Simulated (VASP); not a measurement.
# What PBE and r²SCAN cost for LaHg

The system is a crystal of composition LaHg. A relaxation of cell and atoms at the r²SCAN level (2 atoms, 12×12×12 k mesh) finished in 9.4 min in VASP, with 1 MPI rank on an Intel Xeon (Emerald Rapids). Every run below took under ten minutes.

Starting cell: 2 atoms, space group Pm-3m, edges of 3.864 Å, angles of 90°, 28.85 Å³ per atom. Relaxations of cell and atoms, computed with VASP 6.6.1. Settings: a 12×12×12 k mesh; no spin polarisation.
- PBE (plane waves to 600 eV with PAW (Hg, La)): 3.3 min with 1 MPI rank on an Intel Xeon Platinum 8488C (Sapphire Rapids); relaxed volume 29.99 Å³/atom, no gap
- r²SCAN (plane waves to 550 eV with PAW (Hg, La)): 9.4 min with 1 MPI rank on an Intel Xeon (Emerald Rapids); relaxed volume 29.65 Å³/atom, no gap

No ratio is drawn from the two times, since the runs differ in hardware and settings. The time of r²SCAN includes a first relaxation with PBE, which took 84 s.

Each step of the r²SCAN run was launched with `mpirun -np 1 vasp_std > vasp.out`.

Times are wall-clock times, each measured once on a host shared with other jobs, which makes it rough. The results hold for the settings shown, and need not be converged.
